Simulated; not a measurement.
# What PBE and HSE06 cost for LiW18Se36

The system is a supercell of composition LiW18Se36 with a charge of −1 per cell. A run at the HSE06 level (55 atoms, 1×1×1 shifted k mesh) needed 2.5 min, on one NVIDIA H100 GPU and 2 threads of an AMD EPYC 7R13 (Zen 3), building on an earlier run.

Cell: 55 atoms, edges of 9.750, 9.750 and 12.826 Å, angles of 90°, 90° and 120°, 19.20 Å³ per atom. Single points with forces, computed with an electronic-structure code. Settings: a 1×1×1 shifted k mesh; spin-polarised; total moment held. Each run used one NVIDIA H100 GPU and 2 threads of an AMD EPYC 7R13 (Zen 3).
- PBE (plane waves to 550 eV with PAW (an earlier set)): 11 s; gap 0.06 eV, largest force 0.013 eV/Å, net moment 2.00 μB
- r²SCAN (plane waves to 500 eV with PAW (an earlier set)): 28 s; gap 0.09 eV, largest force 0.392 eV/Å, net moment 2.00 μB
- HSE06 (plane waves to 420 eV with PAW (an earlier set); started from an earlier run; also populations, field gradients and analysis of states): 2.5 min; largest force 0.564 eV/Å

No ratio to PBE is drawn for r²SCAN or HSE06, since the runs differ in settings. At one k point in this cell, the results of HSE06 may be off.

Each time is the wall time of a single run on a shared host, where other jobs can slow it. Other jobs may have used the GPU too. The program was a development build of December 2026, and later builds may differ in speed. With spin, its times can include a search for a lower state. Gaps lie between the cell's highest filled and lowest empty level on the k mesh. The 1×1×1 mesh is coarse, and a denser one would cost more. Results belong to these settings; their convergence is not shown here.
